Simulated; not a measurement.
# How long does CCSD(T) take for GaSi2H4?

GaSi2H4 has 7 atoms, and is taken here with a charge of −1 and with spin multiplicity 1. A run at the CCSD(T)/def2-SVPD level (118 basis functions) finished in 8.7 s, on 2 threads of an Intel Xeon Platinum 8259CL (Cascade Lake). Every run below took under ten seconds.

Neighbour distances: Ga–Si 2.37 to 2.90 Å, Si–Si 2.21 Å, Ga–H 1.60 to 1.61 Å, Si–H 1.52 Å. Single points, computed with an electronic-structure code. Each one ran with 2 threads of an Intel Xeon Platinum 8259CL (Cascade Lake).

| Method | Basis | Energy (hartree) | Correlation energy (hartree) | HOMO–LUMO gap (eV) | Wall time | Notes |
| --- | --- | --- | --- | --- | --- | --- |
| PBE0 | def2-TZVPD (176 functions) | −2505.75561 | – | 3.74 | 5.7 s | also forces |
| MP2 | def2-TZVPPD (218 functions) | −2503.91070 | −0.49877 | – | 6.3 s | 19 frozen orbitals |
| CCSD(T) | def2-SVPD (118 functions) | −2503.46364 | −0.49870 | – | 8.7 s | 19 frozen orbitals |

No ratio to PBE0/def2-TZVPD is drawn for MP2/def2-TZVPPD or CCSD(T)/def2-SVPD, since the runs differ in settings.

The CCSD(T)/def2-SVPD run was launched with `dft run input.yaml --threads 2 --pin off --max-ram 4350MiB --events-out events.jsonl --progress --plain --runs-dir runs`.

Times are wall-clock times, each measured once on a host shared with other jobs, which makes it rough. The times of the program are those of a development build of December 2026. Unless noted, its times include a search for a lower state from other starts. Results belong to these settings; their convergence is not shown here.
